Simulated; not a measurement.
# What PBE and r²SCAN cost for InP3

The system is a crystal of composition InP3. A relaxation of cell and atoms at the r²SCAN level (4 atoms, 6×6×6 k mesh) needed 91 s, on 1 thread of an Arm Neoverse V2. Every run below took under five minutes.

Starting cell: 4 atoms, space group I4/mmm, edges of 5.476 Å, angles of 135.6°, 135.6° and 64.7°, 19.85 Å³ per atom. Relaxations of cell and atoms, computed with an electronic-structure code. Settings: a 6×6×6 k mesh; no spin polarisation.
- PBE (plane waves to 420 eV with PAW): 23 s on 1 thread of an Intel Xeon 6975P-C (Granite Rapids); relaxed volume 18.76 Å³/atom, no gap
- r²SCAN (plane waves to 500 eV with PAW): 91 s on 1 thread of an Arm Neoverse V2; relaxed volume 18.77 Å³/atom, no gap

No cost ratio is given, since the runs differ in hardware and settings.

The r²SCAN run was launched with `dft run input.yaml --threads 1 --pin off --max-ram 3072MiB --backend cpu --events-out ev --progress --plain --runs-dir out`.

Times are wall-clock times, each measured once on a host shared with other jobs, which makes it rough. The program was a development build of December 2026, and later builds may differ in speed. Results belong to these settings; their convergence is not shown here.
